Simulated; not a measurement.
# How long does HSE06 take for Sr8Ti9O24?

The system is a supercell of composition Sr8Ti9O24 with a charge of +4 per cell. A run at the HSE06 level (41 atoms, 1×1×1 shifted k mesh) finished in 95 s, on 7 threads of an Arm Neoverse V2. Every run below took under five minutes.

Starting cell: 41 atoms, edges of 7.783 Å, angles of 90°, 11.50 Å³ per atom. Relaxation of the atoms, computed with an electronic-structure code. Further output: populations. Settings: plane waves to 420 eV with PAW; a 1×1×1 shifted k mesh; no spin polarisation; symmetry off. PBEsol took 56 s on 7 threads of an Arm Neoverse V2. Result: gap 2.53 eV.

Cell: 41 atoms, edges of 7.783 Å, angles of 90°, 11.50 Å³ per atom. Its atoms' positions may differ from those above. Single point with forces, populations and analysis of states, run with an electronic-structure code. Settings: plane waves to 420 eV with PAW; a 1×1×1 shifted k mesh; no spin polarisation; symmetry off. HSE06 took 95 s on 7 threads of an Arm Neoverse V2. Result: gap 4.03 eV, largest force 0.741 eV/Å.

The forces show that the atoms are well away from equilibrium.

The HSE06 run was launched with `dft run in.yaml --threads 7 --pin off --max-ram 13300MiB --runs-dir r --events-out ev --progress --plain`.

Each time is the wall time of a single run on a host shared with other jobs, which makes it rough. The program was a development build of December 2026, and later builds may differ in speed. Gaps lie between the cell's highest filled and lowest empty level on the k mesh. The 1×1×1 mesh is coarse, and a denser one would cost more. Results belong to these settings; their convergence is not shown here.
